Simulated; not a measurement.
# AgInAl4S8: results and run times by method

The system is a crystal of composition AgInAl4S8. A run at the r²SCAN level (14 atoms, 5×5×5 k mesh) finished in 1.9 min, on 1 thread of an Arm Neoverse V1. Every run below took under five minutes.

Cell: 14 atoms, space group R3m, edges of 7.366 Å, angles of 59.2°, 19.82 Å³ per atom. Single points with forces, stress, populations, fields on a grid and field gradients, computed with an electronic-structure code. Settings: a 5×5×5 k mesh; no spin polarisation. Each run used 1 thread of an Arm Neoverse V1.
- PBE (plane waves to 420 eV with PAW): 51 s; gap 1.03 eV, pressure 0.0 GPa, largest force 0.114 eV/Å
- r²SCAN (plane waves to 500 eV with PAW): 1.9 min; gap 1.50 eV, pressure −1.8 GPa, largest force 0.122 eV/Å

No ratio is drawn from the two times, since the runs differ in settings.

The r²SCAN run was launched with `dft run input.yaml --threads 1 --pin off --max-ram 2560MiB --backend cpu --events-out ev --progress --plain --runs-dir out`.

Times are wall-clock times, each measured once on a host shared with other jobs, which makes it rough. The program was a development build of December 2026, and later builds may differ in speed. Gaps are read on the k mesh, which can miss the band edges. The results hold for the settings shown, and need not be converged.
